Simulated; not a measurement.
C3H9BO at 11 levels of theory: results, times and hardware

C3H9BO (SMILES BCCCO) has 14 atoms, and is taken here as neutral and with spin multiplicity 1. A run at the CCSD(T)/def2-TZVPP level (281 basis functions) took 72 s, on 4 threads of an Intel Xeon 6975P-C (Granite Rapids).

Neighbour distances include: C–O 1.41 Å, C–C 1.52 Å, B–C 1.55 Å, O–H 0.96 Å. Single points, computed with an electronic-structure code. Hardware for each run: 4 threads of an Intel Xeon 6975P-C (Granite Rapids).

Method      Basis                       Energy (hartree)  Correlation energy (hartree)  HOMO–LUMO gap (eV)  Dipole (D)  Wall time  Notes
BLYP-D4     def2-TZVPP (281 functions)  −219.77731        –                             3.90                –           1.2 s
revPBE-D4   def2-TZVPP (281 functions)  −219.81820        –                             3.90                –           1.2 s
B97M-V      def2-TZVPP (281 functions)  −219.85193        –                             4.64                –           4.0 s
r²SCAN-D4   def2-TZVPP (281 functions)  −219.72987        –                             4.60                1.30        2.3 s      also forces
HSE06-D4    def2-TZVPP (281 functions)  −219.58832        –                             5.68                –           1.8 s
PBE0-D4     def2-TZVPP (281 functions)  −219.60204        –                             6.48                –           1.6 s
r²SCANh-D4  def2-TZVPP (281 functions)  −219.72193        –                             5.55                –           2.4 s
PBE-QIDH    def2-TZVPP (281 functions)  −219.56622        –                             –                   –           3.2 s      5 frozen orbitals
MP2         def2-QZVPP (555 functions)  −219.38481        −0.92557                      –                   –           17 s       5 frozen orbitals
RPA@PBE     def2-TZVPP (281 functions)  −219.85224        −1.45240                      –                   –           3.6 s      5 frozen orbitals
CCSD(T)     def2-TZVPP (281 functions)  −219.39971        −0.95103                      –                   –           72 s       5 frozen orbitals

With matching settings and hardware, PBE-QIDH/def2-TZVPP took about 2.6 times as long as BLYP-D4/def2-TZVPP, RPA@PBE/def2-TZVPP about 2.9 times and CCSD(T)/def2-TZVPP about 58 times. No ratio to BLYP-D4/def2-TZVPP is drawn for r²SCAN-D4/def2-TZVPP or MP2/def2-QZVPP, since the runs differ in settings.

The CCSD(T)/def2-TZVPP run was launched with:
    dft run in.yaml --threads 4 --pin off --events-out ev --progress --plain --max-ram 10444MiB

Each time is the wall time of a single run on a shared host, where other jobs can slow it. The times of the program are those of a development build of December 2026. Unless noted, its times include a search for a lower state from other starts. Results belong to these settings; their convergence is not shown here.
